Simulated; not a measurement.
# The cost of calculations on C4H5ClO

C4H5ClO (SMILES C=C1OC1(C)Cl) has 11 atoms, and is taken here as neutral and with spin multiplicity 1. A run at the CCSD(T)/def2-TZVPP level (267 basis functions) finished in 4.4 min, on 4 threads of an Arm Neoverse V1. Every run below took under five minutes.

Neighbour distances: C–Cl 1.76 Å, C–O 1.36 to 1.45 Å, C–C 1.31 to 1.49 Å, C–H 1.08 to 1.09 Å. Single points, run with an electronic-structure code. Each run used 4 threads of an Arm Neoverse V1.

| Method | Basis | Energy (hartree) | Correlation energy (hartree) | HOMO–LUMO gap (eV) | Dipole (D) | Wall time | Notes |
| --- | --- | --- | --- | --- | --- | --- | --- |
| BLYP-D4 | def2-TZVPP (267 functions) | −690.83047 | – | 4.98 | – | 2.3 s |  |
| revPBE-D4 | def2-TZVPP (267 functions) | −690.77728 | – | 5.03 | – | 2.3 s |  |
| B97M-V | def2-TZVPP (267 functions) | −690.76040 | – | 5.59 | – | 10 s |  |
| r²SCAN-D4 | def2-TZVPP (267 functions) | −690.73778 | – | 5.46 | 1.95 | 5.5 s | also forces |
| HSE06-D4 | def2-TZVPP (267 functions) | −690.46263 | – | 6.50 | – | 3.8 s |  |
| LC-ωPBE | def2-TZVPP (267 functions) | −690.61652 | – | 12.38 | – | 2.9 s |  |
| PBE0-D4 | def2-TZVPP (267 functions) | −690.48313 | – | 7.29 | – | 3.5 s |  |
| PBE-QIDH | def2-TZVPP (267 functions) | −690.35220 | – | – | – | 7.0 s | 10 frozen orbitals |
| MP2 | def2-QZVPP (505 functions) | −689.94372 | −1.15317 | – | – | 27 s | 10 frozen orbitals |
| RPA@PBE | def2-TZVPP (267 functions) | −690.41572 | −1.71430 | – | – | 6.5 s | 10 frozen orbitals |
| CCSD(T) | def2-TZVPP (267 functions) | −689.93083 | −1.16315 | – | – | 4.4 min | 10 frozen orbitals |

At the same numerical settings on the same kind of machine, PBE-QIDH/def2-TZVPP took about 3.0 times as long as BLYP-D4/def2-TZVPP, RPA@PBE/def2-TZVPP about 2.8 times and CCSD(T)/def2-TZVPP about 110 times. No ratio to BLYP-D4/def2-TZVPP is drawn for r²SCAN-D4/def2-TZVPP or MP2/def2-QZVPP, since the runs differ in settings.

The CCSD(T)/def2-TZVPP run was launched with `dft run in.yaml --threads 4 --pin off --events-out ev --progress --plain --max-ram 10444MiB`.

Each time is the wall time of a single run on a host shared with other jobs, which makes it rough. The program was a development build of December 2026, and later builds may differ in speed. Unless noted, its times include a search for a lower state from other starts. Results belong to these settings; their convergence is not shown here.
